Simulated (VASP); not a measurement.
# WCrN2: results and run times by method

The system is a crystal of composition WCrN2. A run at the r²SCAN level (4 atoms, 11×11×11 k mesh) took 60 min in VASP, with 1 MPI rank on an Intel Xeon.

Cell: 4 atoms, space group R3m, edges of 5.579 Å, angles of 29.7°, 9.42 Å³ per atom. Single points with forces, stress and populations, run with VASP 6.6.1. Settings: an 11×11×11 k mesh; spin-polarised. Each run used 1 MPI rank on an Intel Xeon.

| Method | Basis | Gap (eV) | Pressure (GPa) | Largest force (eV/Å) | Net moment (μB) | Wall time | Notes |
| --- | --- | --- | --- | --- | --- | --- | --- |
| LDA | PAW (Cr_pv, N, W_sv), 600 eV | none | −18.6 | 0.084 | 0.00 | 20 min | also fields on a grid |
| PBEsol | PAW (Cr_pv, N, W_sv), 600 eV | none | −11.6 | 0.098 | 0.62 | 29 min | also fields on a grid |
| r²SCAN | PAW (Cr_pv, N, W_sv), 660 eV | none | 8.5 | 0.796 | 2.84 | 60 min |  |

No ratio to LDA is drawn for r²SCAN, since the runs differ in settings. The time of r²SCAN includes a first step with PBE, which took 19 min.

Each step of the r²SCAN run was launched with `mpirun -np 1 vasp_std > vasp.out`.

Each time is the wall time of a single run on a host shared with other jobs, which makes it rough. Some runs may not have reached the lowest state. The results hold for the settings shown, and need not be converged.
